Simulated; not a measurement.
# Timings for Sr4Te4: PBE, PBE0 and more

Sr4Te4 has 8 atoms, and is taken here as neutral and with spin multiplicity 3, which need not be its ground state. A run at the PBE0-D4/def2-TZVP level (332 basis functions) took 90 s, on 4 threads of an Arm Neoverse N1. Every run below took under five minutes.

Neighbour distances: Sr–Te 3.11 to 3.28 Å, Sr–Sr 4.03 to 4.26 Å. Single points, computed with an electronic-structure code. Settings: def2-TZVP (332 functions); unrestricted; no search from other starts; core potential. Hardware for each run: 4 threads of an Arm Neoverse N1.

| Method | Energy (hartree) | Wall time | Notes |
| --- | --- | --- | --- |
| PBE-D4 | −1195.42942 | 45 s | started from an earlier run |
| revPBE-D4 | −1195.73322 | 43 s | started from an earlier run |
| PBE0-D4 | −1195.48463 | 90 s |  |

No ratio to PBE-D4 is drawn for PBE0-D4, since the runs differ in settings.

The PBE0-D4 run was launched with `dft run in.yaml --threads 4 --pin off --events-out ev --progress --plain --max-ram 6963MiB`.

Times are wall-clock times, each measured once on a shared host, where other jobs can slow it. The times of the program are those of a development build of December 2026. The results hold for the settings shown, and need not be converged.
